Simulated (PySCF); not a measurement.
# Timings for AsH4SF: CAM-B3LYP and PBE0

AsH4SF (SMILES F[AsH2].S) has 7 atoms, and is taken here as neutral and with spin multiplicity 1. An NMR calculation at the PBE0/pcSseg-2 level (198 basis functions) needed 47 s in PySCF, on 1 thread of an Intel Xeon Platinum 8259CL (Cascade Lake). Every run below took under a minute.

Neighbour distances: As–F 1.77 Å, As–H 1.53 Å, S–H 1.34 Å. No bond of normal length joins AsH2F and H2S, which come within 3.10 Å. TDDFT calculation with polarisability, run with PySCF 2.14.0 (with in-house routines). Settings: def2-TZVPD (176 functions); density fitting. CAM-B3LYP (6 singlets and 2 triplets) took 38 s on 1 thread of an Intel Xeon Platinum 8259CL (Cascade Lake). Result: lowest singlet excitation 5.83 eV, HOMO–LUMO gap 9.14 eV.

The geometry is the same as above. NMR calculation with field gradients, run with PySCF 2.14.0 (with in-house routines). Settings: pcSseg-2 (198 functions); density fitting. PBE0 took 47 s on 1 thread of an Intel Xeon Platinum 8259CL (Cascade Lake). Result: mean H shielding 27.65 ppm, HOMO–LUMO gap 7.14 eV.

Times are wall-clock times, each measured once on a shared host, where other jobs can slow it. The results hold for the settings shown, and need not be converged.
